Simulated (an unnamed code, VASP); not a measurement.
# AuAg: results and run times by method

The system is a crystal of composition AuAg. A relaxation of cell and atoms at the B3LYP level (2 atoms, 5×5×3 k mesh) finished in 2.3 min in the unnamed code, on one NVIDIA H100 GPU and 2 threads of an AMD EPYC 7R13 (Zen 3).

Starting cell: 2 atoms, space group P4/mmm, edges of 2.918, 2.918 and 4.190 Å, angles of 90°, 17.84 Å³ per atom. Relaxations of cell and atoms, computed with the unnamed code. Settings: no spin polarisation.

| Method | Basis | k mesh | Relaxed volume (Å³/atom) | Gap (eV) | Wall time | Hardware | Notes |
| --- | --- | --- | --- | --- | --- | --- | --- |
| PBE | PAW, 420 eV | 18×18×14 | 17.84 | none | 46 s | 1 thread, Intel Xeon 6975P-C (Granite Rapids) |  |
| r²SCAN | PAW, 500 eV | 9×9×6 | 17.37 | none | 13 s | 2 threads, Intel Xeon Platinum 8488C (Sapphire Rapids) | also fields on a grid |
| HF | PAW, 420 eV | 5×5×3 | 20.78 | none | 92 s | 1 × NVIDIA H100 + 2 threads, AMD EPYC 7R13 (Zen 3) |  |
| B3LYP | PAW, 420 eV | 5×5×3 | 18.82 | none | 2.3 min | 1 × NVIDIA H100 + 2 threads, AMD EPYC 7R13 (Zen 3) | also fields on a grid |
| PBE0 | PAW, 420 eV | 5×5×3 | 17.59 | none | 82 s | 1 × NVIDIA H100 + 2 threads, AMD EPYC 7R13 (Zen 3) |  |
| PBEsol0 | PAW, 420 eV | 5×5×3 | 16.85 | none | 2.0 min | 1 × NVIDIA H100 + 2 threads, AMD EPYC 7R13 (Zen 3) |  |

No ratio to PBE is drawn for the higher levels, since the runs differ in hardware and settings.

The cell is the same as at the start above. Single points with forces and stress, run with VASP 6.6.1. Settings: no spin polarisation.

| Method | Basis | k mesh | Gap (eV) | Pressure (GPa) | Hardware | Notes |
| --- | --- | --- | --- | --- | --- | --- |
| PBE | PAW (Ag, Au), 520 eV | 9×9×6 | none | −0.1 | 1 MPI rank, Intel Xeon Platinum 8488C (Sapphire Rapids) | also fields on a grid |
| r²SCAN | PAW (Ag, Au), 520 eV | 9×9×6 | none | −3.0 | 1 MPI rank, Intel Xeon Platinum 8488C (Sapphire Rapids) | also fields on a grid |
| HF | PAW (Ag, Au), 400 eV | 5×5×3 | none | 12.0 | 1 MPI rank, AMD EPYC (Zen 5) |  |
| PBE0 | PAW (Ag, Au), 400 eV | 5×5×3 | none | −2.0 | 1 MPI rank, AMD EPYC (Zen 5) |  |

Each step of the PBE0 (VASP) run was launched with `mpirun -np 1 vasp_std > vasp.out`.

Times are wall-clock times, each measured once on a shared host, where other jobs can slow it. Other jobs may have used the GPU too. The times of the unnamed code are those of a development build of December 2026. The 5×5×3 mesh is coarse, and a denser one would cost more. The results hold for the settings shown, and need not be converged.
